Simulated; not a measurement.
# How long does CCSD(T) take for C2H5BO?

C2H5BO has 9 atoms, and is taken here with a charge of +1 and with spin multiplicity 2. A run at the CCSD(T)/def2-SVP level (81 basis functions) needed 67 s, on 1 thread of an Arm Neoverse V1. Every run below took under five minutes.

Neighbour distances include: C–O 1.37 Å, B–O 1.35 Å, C–C 1.32 Å, C–H 1.08 to 1.09 Å. Single points, computed with an electronic-structure code. Settings: def2-SVP (81 functions); unrestricted. Hardware for each run: 1 thread of an Arm Neoverse V1.

| Method | Energy (hartree) | Correlation energy (hartree) | Wall time | Notes |
| --- | --- | --- | --- | --- |
| PBE | −178.55916 | – | 14 s |  |
| SVWN5 | −177.21660 | – | 9.0 s |  |
| r²SCAN | −178.68493 | – | 25 s |  |
| HF | −177.74680 | – | 4.5 s |  |
| B3LYP | −178.80344 | – | 15 s |  |
| HSE06 | −178.56823 | – | 17 s |  |
| ωB97M-V | −178.70854 | – | 1.9 min |  |
| B2PLYP | −178.60764 | – | 17 s | 4 frozen orbitals |
| MP2 | −178.23246 | −0.48566 | 14 s | 4 frozen orbitals |
| RPA@PBE | −178.54208 | −0.85061 | 25 s | 4 frozen orbitals |
| CCSD(T) | −178.29220 | −0.54540 | 67 s | 4 frozen orbitals |

No ratio to PBE is drawn for the higher levels, because of different settings or searches for a lower state. MP2 gives 89 % of the correlation energy of CCSD(T).

The CCSD(T) run was launched with `dft run in.yaml --threads 1 --pin off --max-ram 2610MiB --events-out events.jsonl --progress --plain --runs-dir runs`.

Each time is the wall time of a single run on a shared host, where other jobs can slow it. The program was a development build of December 2026, and later builds may differ in speed. Unless noted, its times include a search for a lower state from other starts. Results belong to these settings; their convergence is not shown here.
